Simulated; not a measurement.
# What PBEsol and HSE06 cost for Cd31Te33

The system is a supercell of composition Cd31Te33 with a charge of +2 per cell. A run at the HSE06 level (64 atoms, 1×1×1 shifted k mesh) took 1.7 min, on one NVIDIA H100 GPU and 11 threads of an AMD EPYC 7R13 (Zen 3).

Cell: 64 atoms, edges of 12.979 Å, angles of 90°, 34.16 Å³ per atom. Single point with forces, populations and analysis of states, run with an electronic-structure code. Settings: plane waves to 420 eV with PAW; a 1×1×1 shifted k mesh; no spin polarisation; symmetry off. HSE06 took 1.7 min on one NVIDIA H100 GPU and 11 threads of an AMD EPYC 7R13 (Zen 3). Result: gap 1.48 eV, largest force 0.230 eV/Å.

Starting cell: 64 atoms, edges of 12.979 Å, angles of 90°, 34.16 Å³ per atom. Its atoms' positions may differ from those above. Relaxation of the atoms, run with an electronic-structure code. Further output: populations. Settings: plane waves to 420 eV with PAW; a 1×1×1 shifted k mesh; no spin polarisation; symmetry off. PBEsol took 31 s on one NVIDIA H100 GPU and 11 threads of an AMD EPYC 7R13 (Zen 3). Result: gap 0.96 eV.

The HSE06 run was launched with `dft run in.yaml --threads 11 --pin off --max-ram 161500MiB --runs-dir r --events-out ev --progress --plain --backend cuda --devices 0, --max-vram 75GiB`.

Each time is the wall time of a single run on a shared host, where other jobs can slow it. Other jobs may have used the GPU too. The times of the program are those of a development build of December 2026. Gaps lie between the cell's highest filled and lowest empty level on the k mesh. The results hold for the settings shown, and need not be converged.
